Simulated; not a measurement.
# Ge2ClF3: results and run times by method

Ge2ClF3 has 6 atoms, and is taken here as neutral and with spin multiplicity 1. A run at the r²SCAN-D4/def2-SVP level (124 basis functions) finished in 1.3 s, on 2 threads of an Intel Xeon 6975P-C (Granite Rapids). Every run below took under ten seconds.

Neighbour distances: Ge–Cl 2.31 to 2.53 Å, Ge–F 1.80 to 2.05 Å. Single points, computed with an electronic-structure code. Each run used 2 threads of an Intel Xeon 6975P-C (Granite Rapids).

| Method | Basis | Energy (hartree) | HOMO–LUMO gap (eV) | Wall time | Notes |
| --- | --- | --- | --- | --- | --- |
| r²SCAN-D4 | def2-SVP (124 functions) | −4912.82820 | 4.17 | 1.3 s | no search from other starts |
| HF | STO-3G (60 functions) | −4852.20880 | – | 0.30 s |  |

No ratio is drawn from the two times, since the runs differ in settings.

The r²SCAN-D4/def2-SVP run was launched with `dft run input.yaml --threads 2 --pin off --max-ram 4350MiB --events-out events.jsonl --progress --plain --runs-dir runs`.

Times are wall-clock times, each measured once on a shared host, where other jobs can slow it. The program was a development build of December 2026, and later builds may differ in speed. Unless noted, its times include a search for a lower state from other starts. The results hold for the settings shown, and need not be converged.
